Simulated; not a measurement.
WMoS4 at 5 levels of theory: results, times and hardware

The system is a crystal of composition WMoS4. A run at the HSE06 level (12 atoms, 4×2×4 k mesh) needed 90 s, on one NVIDIA H100 GPU and 2 threads of an AMD EPYC 7R13 (Zen 3).

Cell: 12 atoms, space group Pmmn, edges of 3.172, 12.461 and 5.496 Å, angles of 90°, 18.10 Å³ per atom. Single points with forces, stress and bands on a path, computed with an electronic-structure code. Settings: no spin polarisation. Hardware for each run: one NVIDIA H100 GPU and 2 threads of an AMD EPYC 7R13 (Zen 3).

Method  Basis        k mesh  Gap (eV)  Pressure (GPa)  Largest force (eV/Å)  Wall time
PBE     PAW, 420 eV  8×2×6   1.00      2.8             0.170                 9.6 s
r²SCAN  PAW, 500 eV  8×2×6   1.10      1.2             0.054                 19 s
HSE06   PAW, 420 eV  4×2×4   1.57      −1.9            0.391                 90 s
PBE0    PAW, 420 eV  4×2×4   2.25      −1.9            0.381                 71 s

No ratio to PBE is drawn for r²SCAN, HSE06 or PBE0, since the runs differ in settings.

Starting cell: 12 atoms, space group Pmmn, edges of 3.152, 12.117 and 5.461 Å, angles of 90°, 17.38 Å³ per atom. Relaxation of cell and atoms, computed with an electronic-structure code. Settings: plane waves to 500 eV with PAW; an 8×2×4 k mesh; no spin polarisation. r²SCAN+rVV10 took 16 s on one NVIDIA H100 GPU and 2 threads of an AMD EPYC 7R13 (Zen 3). Result: relaxed volume 18.10 Å³/atom, gap 1.08 eV.

Each time is the wall time of a single run on a shared host, where other jobs can slow it. Other jobs may have used the GPU too. The program was a development build of December 2026, and later builds may differ in speed. Gaps are read on the k mesh, which can miss the band edges. The results hold for the settings shown, and need not be converged.
